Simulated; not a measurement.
Timings for ZnGa2Se4: PBEsol and r²SCAN

The system is a crystal of composition ZnGa2Se4. A relaxation of cell and atoms at the r²SCAN+rVV10 level (7 atoms, 6×6×6 k mesh) needed 3.1 min, on 4 threads of an Arm Neoverse V1.

Starting cell: 7 atoms, space group I4/mmm, edges of 5.925 Å, angles of 102.5°, 102.5° and 124.5°, 21.68 Å³ per atom. Relaxation of cell and atoms, computed with an electronic-structure code. Further output: fields on a grid. Settings: plane waves to 500 eV with PAW; a 6×6×6 k mesh; no spin polarisation. r²SCAN+rVV10 took 3.1 min on 4 threads of an Arm Neoverse V1. Result: relaxed volume 21.58 Å³/atom, no gap.

Starting cell: 7 atoms, space group I4/mmm, edges of 6.087 Å, angles of 104.6°, 104.6° and 119.7°, 24.20 Å³ per atom. Relaxation of cell and atoms, computed with an electronic-structure code. Settings: plane waves to 420 eV with PAW; a 4×4×4 k mesh; no spin polarisation. PBEsol took 45 s on 4 threads of an Arm Neoverse V1. Result: relaxed volume 21.68 Å³/atom, no gap.

The r²SCAN+rVV10 run was launched with:
    dft run input.yaml --threads 4 --pin off --max-ram 4608MiB --backend cpu --events-out ev --progress --plain --runs-dir out

Times are wall-clock times, each measured once on a host shared with other jobs, which makes it rough. The program was a development build of December 2026, and later builds may differ in speed. The results hold for the settings shown, and need not be converged.
